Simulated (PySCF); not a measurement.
# C8H7F3S2Si at 2 levels of theory: results, times and hardware

C8H7F3S2Si (SMILES Cc1cc2c(C(F)(F)F)c([SiH3])sc2s1) has 21 atoms, and is taken here as neutral and with spin multiplicity 1. A run at the B3LYP/def2-SVP level (243 basis functions) took 40 s in PySCF, on 1 thread of an Arm Neoverse V1.

Neighbour distances include: C–S 1.72 to 1.76 Å, Si–C 1.89 Å, C–F 1.34 to 1.35 Å, C–C 1.35 to 1.49 Å. NMR calculation, run with PySCF 2.14.0 (with in-house routines). Settings: 6-31G* (222 functions); density fitting. ωB97X-D took 2.2 min on 1 thread of an Arm Neoverse V1. Result: mean C shielding 77.5 ppm, mean H shielding 28.36 ppm, HOMO–LUMO gap 8.95 eV.

The geometry is the same as above. Single point, computed with PySCF 2.14.0 (with in-house routines). Settings: def2-SVP (243 functions); density fitting. B3LYP took 40 s on 1 thread of an Arm Neoverse V1. Result: energy −1693.71870 hartree, HOMO–LUMO gap 5.16 eV, dipole 2.20 D.

Times are wall-clock times, each measured once on a host shared with other jobs, which makes it rough. Results belong to these settings; their convergence is not shown here.
